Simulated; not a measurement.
# Timings for C4H4O3: r²SCAN, CCSD(T) and more

C4H4O3 (SMILES O=C1COC=CO1) has 11 atoms, and is taken here as neutral and with spin multiplicity 1. A run at the CCSD(T)/def2-SVP level (118 basis functions) finished in 24 s, on 2 threads of an Intel Xeon at 2.7 GHz.

Neighbour distances: C–O 1.20 to 1.42 Å, C–C 1.34 to 1.53 Å, C–H 1.09 to 1.11 Å. Single points, computed with an electronic-structure code. Hardware for each run: 2 threads of an Intel Xeon at 2.7 GHz.

| Method | Basis | Energy (hartree) | Correlation energy (hartree) | Wall time | Notes |
| --- | --- | --- | --- | --- | --- |
| MP2 | def2-TZVPP (273 functions) | −379.82086 | −1.31382 | 11 s | 7 frozen orbitals |
| CCSD(T) | def2-SVP (118 functions) | −379.18531 | −1.12676 | 24 s | 7 frozen orbitals |

No ratio is drawn from the two times, since the runs differ in settings.

Another geometry was used too. Neighbour distances: C–O 1.20 to 1.42 Å, C–C 1.33 to 1.53 Å, C–H 1.07 to 1.10 Å. Single point, computed with an electronic-structure code. Settings: def2-SVP (118 functions); no search from other starts. r²SCAN-D4 took 2.5 s on 2 threads of an Intel Xeon at 2.7 GHz. Result: energy −379.98367 hartree.

The CCSD(T)/def2-SVP run was launched with `dft run input.yaml --threads 2 --pin off --max-ram 4350MiB --events-out events.jsonl --progress --plain --runs-dir runs`.

Each time is the wall time of a single run on a host shared with other jobs, which makes it rough. The program was a development build of December 2026, and later builds may differ in speed. Unless noted, its times include a search for a lower state from other starts. Results belong to these settings; their convergence is not shown here.
